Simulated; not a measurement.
How long does r²SCAN take for GaSi2H2OCl?

GaSi2H2OCl (SMILES [Cl][Ga]1[O][SiH]=[SiH]1) has 7 atoms, and is taken here as neutral and with spin multiplicity 1. A run at the r²SCAN-D4/def2-SVP level (110 basis functions) needed 2.0 s, on 2 threads of an Intel Xeon 6975P-C (Granite Rapids). Every run below took under ten seconds.

Neighbour distances include: Ga–Cl 2.15 Å, Ga–Si 2.52 Å, Ga–O 2.14 Å, Si–Si 2.37 Å. Single points, computed with an electronic-structure code. Each one ran with 2 threads of an Intel Xeon 6975P-C (Granite Rapids).

Method     Basis                     Energy (hartree)  HOMO–LUMO gap (eV)  Wall time  Notes
r²SCAN-D4  def2-SVP (110 functions)  −3039.75445       2.13                2.0 s      no search from other starts
HF         STO-3G (52 functions)     −3001.66421       –                   0.36 s

No ratio is drawn from the two times, since the runs differ in settings.

The r²SCAN-D4/def2-SVP run was launched with:
    dft run input.yaml --threads 2 --pin off --max-ram 4350MiB --events-out events.jsonl --progress --plain --runs-dir runs

Times are wall-clock times, each measured once on a host shared with other jobs, which makes it rough. The times of the program are those of a development build of December 2026. Unless noted, its times include a search for a lower state from other starts. Results belong to these settings; their convergence is not shown here.
